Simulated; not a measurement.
# CH2BBr at 2 levels of theory: results, times and hardware

CH2BBr has 5 atoms, and is taken here as neutral and with spin multiplicity 3, which need not be its ground state. A run at the r²SCAN-D4/def2-SVP level (70 basis functions) needed 2.7 s, on 1 thread of an Intel Xeon Platinum 8259CL (Cascade Lake). Every run below took under ten seconds.

Neighbour distances: B–C 1.40 Å, C–H 1.08 Å. No bond of normal length joins CH2B and Br, which come within 2.78 Å. Single points, run with an electronic-structure code. Settings: unrestricted. Hardware for each run: 1 thread of an Intel Xeon Platinum 8259CL (Cascade Lake).

| Method | Basis | Energy (hartree) | Wall time | Notes |
| --- | --- | --- | --- | --- |
| r²SCAN-D4 | def2-SVP (70 functions) | −2637.72460 | 2.7 s | no search from other starts |
| HF | STO-3G (30 functions) | −2607.39808 | 1.5 s |  |

No cost ratio is given, since the runs differ in settings. ⟨S²⟩ of the unrestricted determinant reaches 2.32, against 2.00 for a pure spin state.

The r²SCAN-D4/def2-SVP run was launched with `dft run input.yaml --threads 1 --pin off --max-ram 2610MiB --events-out events.jsonl --progress --plain --runs-dir runs`.

Times are wall-clock times, each measured once on a shared host, where other jobs can slow it. The program was a development build of December 2026, and later builds may differ in speed. Unless noted, its times include a search for a lower state from other starts. Results belong to these settings; their convergence is not shown here.
